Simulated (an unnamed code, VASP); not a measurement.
Timings for La3AlN: PBE, HSE06 and more

The system is a crystal of composition La3AlN. A run at the HSE06 level (5 atoms, 4×4×4 k mesh) finished in 74 s in the unnamed code, on one NVIDIA H100 GPU and 2 threads of an AMD EPYC 7R13 (Zen 3).

Cell: 5 atoms, space group Pm-3m, edges of 5.098 Å, angles of 90°, 26.49 Å³ per atom. Single points with forces and stress, run with the unnamed code. Settings: no spin polarisation.

Method  Basis        k mesh  Gap (eV)  Pressure (GPa)  Wall time  Hardware                                                 Notes
PBE     PAW, 420 eV  5×5×5   none      0.0             1.2 s      2 threads, Arm Neoverse V2
PBEsol  PAW, 420 eV  5×5×5   none      −2.6            22 s       1 thread, Intel Xeon at 2.3 GHz                          also bands on a path and band characters
r²SCAN  PAW, 500 eV  5×5×5   none      0.2             27 s       2 threads, Intel Xeon at 2.5 GHz (Skylake/Cascade Lake)  also bands on a path
HSE06   PAW, 420 eV  4×4×4   none      −0.2            74 s       1 × NVIDIA H100 + 2 threads, AMD EPYC 7R13 (Zen 3)       also bands on a path
PBE0    PAW, 420 eV  4×4×4   none      0.0             28 s       1 × NVIDIA H100 + 2 threads, AMD EPYC 7R13 (Zen 3)

No ratio to PBE is drawn for r²SCAN, HSE06 or PBE0, since the runs differ in hardware and settings.

The cell is the same as above. Single points, run with VASP 6.6.1. Settings: plane waves to 520 eV with PAW (Al, La, N); no spin polarisation.

Method  k mesh         Gap (eV)  Pressure (GPa)  Hardware                                                 Notes
PBE     6×6×6 shifted  none      −0.2            1 MPI rank, Intel Xeon Platinum 8488C (Sapphire Rapids)  also fields on a grid
r²SCAN  5×5×5          none      0.0             1 MPI rank, AMD EPYC 7R13 (Zen 3)
PBE0    4×4×4          none      −0.1            4 MPI ranks, Intel Xeon Platinum 8259CL (Cascade Lake)

The starting cell is the same as above. Relaxations of cell and atoms, run with the unnamed code. Settings: no spin polarisation.

Method  Basis        k mesh  Relaxed volume (Å³/atom)  Gap (eV)  Wall time  Hardware
PBE     PAW, 420 eV  8×8×8   26.45                     none      19 s       1 thread, Intel Xeon 6975P-C (Granite Rapids)
r²SCAN  PAW, 500 eV  5×5×5   26.57                     none      18 s       2 threads, Intel Xeon Platinum 8259CL (Cascade Lake)

No cost ratio is given, since the runs differ in hardware and settings.

The r²SCAN (unnamed code, relaxation) run was launched with:
    dft run input.yaml --threads 2 --pin off --max-ram 5632MiB --backend cpu --events-out ev --progress --plain --runs-dir out

Each time is the wall time of a single run on a shared host, where other jobs can slow it. Other jobs may have used the GPU too. The unnamed code was a development build of December 2026, and later builds may differ in speed. Some runs may not have reached the lowest state. The results hold for the settings shown, and need not be converged.
